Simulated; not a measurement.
# CH4AlSi: results and run times by method

CH4AlSi has 7 atoms, and is taken here with a charge of +1 and with spin multiplicity 1. A run at the r²SCAN-D4/def2-SVP level (70 basis functions) finished in 0.73 s, on 2 threads of an Intel Xeon Platinum 8488C (Sapphire Rapids). Every run below took under ten seconds.

Neighbour distances include: Al–Si 2.89 Å, Si–C 1.84 Å, Al–C 2.09 Å, Al–H 1.52 to 1.54 Å. Single points, run with an electronic-structure code. Each run used 2 threads of an Intel Xeon Platinum 8488C (Sapphire Rapids).

| Method | Basis | Energy (hartree) | HOMO–LUMO gap (eV) | Wall time | Notes |
| --- | --- | --- | --- | --- | --- |
| r²SCAN-D4 | def2-SVP (70 functions) | −571.79879 | 2.68 | 0.73 s | no search from other starts |
| HF | STO-3G (27 functions) | −564.14020 | – | 0.10 s |  |

No ratio is drawn from the two times, since the runs differ in settings.

The r²SCAN-D4/def2-SVP run was launched with `dft run input.yaml --threads 2 --pin off --max-ram 4350MiB --events-out events.jsonl --progress --plain --runs-dir runs`.

Times are wall-clock times, each measured once on a host shared with other jobs, which makes it rough. The program was a development build of December 2026, and later builds may differ in speed. Unless noted, its times include a search for a lower state from other starts. Results belong to these settings; their convergence is not shown here.
